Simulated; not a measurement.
# The cost of calculations on CH4BF2N

CH4BF2N has 9 atoms, and is taken here as neutral and with spin multiplicity 1. A run at the CCSD(T)/def2-TZVPP level (211 basis functions) needed 91 s, on 4 threads of an Intel Xeon at 2.5 GHz. Every run below took under five minutes.

Neighbour distances include: B–F 1.33 Å, C–N 1.44 Å, B–N 1.39 Å, N–H 1.01 Å. The geometry need not be a minimum. Single points, computed with an electronic-structure code. Each one ran with 4 threads of an Intel Xeon at 2.5 GHz.

| Method | Basis | Energy (hartree) | Correlation energy (hartree) | HOMO–LUMO gap (eV) | Wall time | Notes |
| --- | --- | --- | --- | --- | --- | --- |
| LDA | def2-TZVPP (211 functions) | −317.73730 | – | – | 2.3 s |  |
| PBE-D4 | def2-TZVPP (211 functions) | −319.75689 | – | – | 2.7 s |  |
| B97M-V | def2-TZVPP (211 functions) | −320.03720 | – | – | 8.0 s |  |
| r²SCAN-D4 | def2-TZVPP (211 functions) | −319.95465 | – | – | 4.1 s |  |
| HF | STO-3G (29 functions) | −314.08552 | – | – | 0.25 s |  |
| B3LYP-D4 | def2-TZVPP (211 functions) | −320.12486 | – | – | 4.2 s |  |
| PBE0-D4 | def2-TZVPP (211 functions) | −319.77327 | – | 8.61 | 3.3 s |  |
| ωB97M-V | def2-TZVPP (211 functions) | −320.00741 | – | – | 9.0 s |  |
| PBE-QIDH | def2-TZVPP (211 functions) | −319.73229 | – | – | 6.0 s | 5 frozen orbitals |
| MP2 | def2-QZVPP (405 functions) | −319.59191 | −1.05423 | – | 25 s | 5 frozen orbitals |
| RPA@PBE | def2-TZVPP (211 functions) | −319.98155 | −1.51244 | – | 6.5 s | 5 frozen orbitals |
| CCSD(T) | def2-TZVPP (211 functions) | −319.55087 | −1.02778 | – | 91 s | 5 frozen orbitals |

With matching settings and hardware, PBE-QIDH/def2-TZVPP took about 2.2 times as long as PBE-D4/def2-TZVPP, RPA@PBE/def2-TZVPP about 2.4 times and CCSD(T)/def2-TZVPP about 34 times. No ratio to PBE-D4/def2-TZVPP is drawn for MP2/def2-QZVPP, since the runs differ in settings.

The CCSD(T)/def2-TZVPP run was launched with `dft run in.yaml --threads 4 --pin off --events-out ev --progress --plain --max-ram 9574MiB`.

Times are wall-clock times, each measured once on a host shared with other jobs, which makes it rough. The program was a development build of December 2026, and later builds may differ in speed. Unless noted, its times include a search for a lower state from other starts. Results belong to these settings; their convergence is not shown here.
